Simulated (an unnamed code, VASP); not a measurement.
# What r²SCAN cost for Sc2RhAs3

The system is a crystal of composition Sc2RhAs3. A relaxation of cell and atoms at the r²SCAN+rVV10 level (6 atoms, 6×6×4 k mesh) finished in 3.0 min in the unnamed code, on 2 threads of an Arm Neoverse V2.

Starting cell: 6 atoms, space group P3m1, edges of 4.404, 4.404 and 6.134 Å, angles of 90°, 90° and 120°, 17.17 Å³ per atom. Relaxation of cell and atoms, run with the unnamed code. Further output: fields on a grid. Settings: plane waves to 500 eV with PAW; a 6×6×4 k mesh; no spin polarisation. r²SCAN+rVV10 took 3.0 min on 2 threads of an Arm Neoverse V2. Result: relaxed volume 17.57 Å³/atom, no gap.

Starting cell: 6 atoms, space group P1, edges of 4.462, 4.360 and 6.156 Å, angles of 89.3°, 90.3° and 120.2°, 17.25 Å³ per atom. Relaxation of cell and atoms, run with VASP 6.6.1. Settings: plane waves to 500 eV with PAW (As, Rh_pv, Sc_sv); a 6×6×4 k mesh; no spin polarisation; PBEsol. Result: relaxed volume 17.23 Å³/atom, no gap.

The r²SCAN+rVV10 run was launched with `dft run input.yaml --threads 2 --pin off --max-ram 2211MiB --backend cpu --events-out ev --progress --plain --runs-dir out`.

Times are wall-clock times, each measured once on a shared host, where other jobs can slow it. The times of the unnamed code are those of a development build of December 2026. The results hold for the settings shown, and need not be converged.
